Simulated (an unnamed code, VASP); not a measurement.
# What r²SCAN cost for LuTlO3

The system is a crystal of composition LuTlO3. A relaxation of cell and atoms at the r²SCAN+rVV10 level (10 atoms, 6×6×6 k mesh) finished in 93 s in the unnamed code, on 4 threads of an Arm Neoverse V1.

Starting cell: 10 atoms, space group R3c, edges of 5.980 Å, angles of 56.8°, 13.99 Å³ per atom. Relaxation of cell and atoms, run with the unnamed code. Settings: plane waves to 500 eV with PAW; a 6×6×6 k mesh; no spin polarisation. r²SCAN+rVV10 took 93 s on 4 threads of an Arm Neoverse V1. Result: relaxed volume 13.93 Å³/atom, gap 1.32 eV.

The cell is the same as at the start above. Single point with forces and stress, computed with VASP 6.6.1. Settings: plane waves to 600 eV with PAW (Lu, O, Tl_d); a 4×4×4 k mesh; no spin polarisation; PBEsol. Result: gap 0.97 eV, pressure 0.5 GPa, largest force 0.022 eV/Å.

The r²SCAN+rVV10 run was launched with `dft run input.yaml --threads 4 --pin off --max-ram 4608MiB --backend cpu --events-out ev --progress --plain --runs-dir out`.

Times are wall-clock times, each measured once on a host shared with other jobs, which makes it rough. The times of the unnamed code are those of a development build of December 2026. Gaps are read on the k mesh, which can miss the band edges. Results belong to these settings; their convergence is not shown here.
